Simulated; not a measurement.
# Timings for SnH2OCl2: r²SCAN and B3LYP

SnH2OCl2 has 6 atoms, and is taken here as neutral and with spin multiplicity 1. A geometry optimisation at the B3LYP/def2-SVP level (86 basis functions) needed 69 s, on 2 threads of an Arm Neoverse V1. Every run below took under five minutes.

Neighbour distances at the start: Sn–Cl 2.41 Å, Sn–O 1.96 Å, Sn–H 1.74 Å, O–H 1.01 Å. Geometry optimisations, run with an electronic-structure code. Settings: def2-SVP (86 functions); core potential.

| Method | Energy (hartree) | Dipole (D) | Wall time | Hardware |
| --- | --- | --- | --- | --- |
| r²SCAN-D4 | −1210.85532 | 1.04 | 1.7 min | 2 threads, Arm Neoverse V2 |
| B3LYP | −1210.96212 | 0.87 | 69 s | 2 threads, Arm Neoverse V1 |

No cost ratio is given, since the runs differ in hardware.

The B3LYP run was launched with `dft run input.yaml --threads 2 --pin off --max-ram 3072MiB --backend cpu --events-out ev --progress --plain --runs-dir out`.

Each time is the wall time of a single run on a shared host, where other jobs can slow it. The times of the program are those of a development build of December 2026. Unless noted, its times include a search for a lower state from other starts. Results belong to these settings; their convergence is not shown here.
